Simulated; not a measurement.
How long does r²SCAN take for C2H2N2Si?

C2H2N2Si (SMILES N#CC[Si]#N) has 7 atoms, and is taken here as neutral and with spin multiplicity 1. A run at the r²SCAN-D4/def2-SVP level (84 basis functions) took 1.2 s, on 2 threads of an Arm Neoverse V2. Every run below took under ten seconds.

Neighbour distances include: Si–N 1.56 Å, Si–C 1.90 Å, C–N 1.14 Å, C–C 1.44 Å. Single points, run with an electronic-structure code. Each run used 2 threads of an Arm Neoverse V2.

Method     Basis                    Energy (hartree)  HOMO–LUMO gap (eV)  Wall time  Notes
r²SCAN-D4  def2-SVP (84 functions)  −475.90092        3.69                1.2 s      no search from other starts
HF         STO-3G (31 functions)    −468.86061        –                   0.10 s

No ratio is drawn from the two times, since the runs differ in settings.

The r²SCAN-D4/def2-SVP run was launched with:
    dft run input.yaml --threads 2 --pin off --max-ram 5220MiB --events-out events.jsonl --progress --plain --runs-dir runs

Times are wall-clock times, each measured once on a host shared with other jobs, which makes it rough. The times of the program are those of a development build of December 2026. Unless noted, its times include a search for a lower state from other starts. Results belong to these settings; their convergence is not shown here.
